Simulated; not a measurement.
# C4H4BrFO2 at 2 levels of theory: results, times and hardware

C4H4BrFO2 (SMILES O=CC(=CBr)OCF) has 12 atoms, and is taken here as neutral and with spin multiplicity 1. A run at the r²SCAN-D4/def2-SVP level (150 basis functions) finished in 7.2 s, on 2 threads of an Arm Neoverse N1.

Neighbour distances include: C–Br 1.86 Å, C–F 1.37 Å, C–O 1.20 to 1.37 Å, C–C 1.34 to 1.47 Å. Single points, run with an electronic-structure code. Hardware for each run: 2 threads of an Arm Neoverse N1.

| Method | Basis | Energy (hartree) | Wall time | Notes |
| --- | --- | --- | --- | --- |
| r²SCAN-D4 | def2-SVP (150 functions) | −2978.39665 | 7.2 s | no search from other starts |
| HF | STO-3G (57 functions) | −2942.26311 | 0.78 s |  |

No cost ratio is given, since the runs differ in settings.

The r²SCAN-D4/def2-SVP run was launched with `dft run input.yaml --threads 2 --pin off --max-ram 5220MiB --events-out events.jsonl --progress --plain --runs-dir runs`.

Times are wall-clock times, each measured once on a host shared with other jobs, which makes it rough. The times of the program are those of a development build of December 2026. Unless noted, its times include a search for a lower state from other starts. The results hold for the settings shown, and need not be converged.
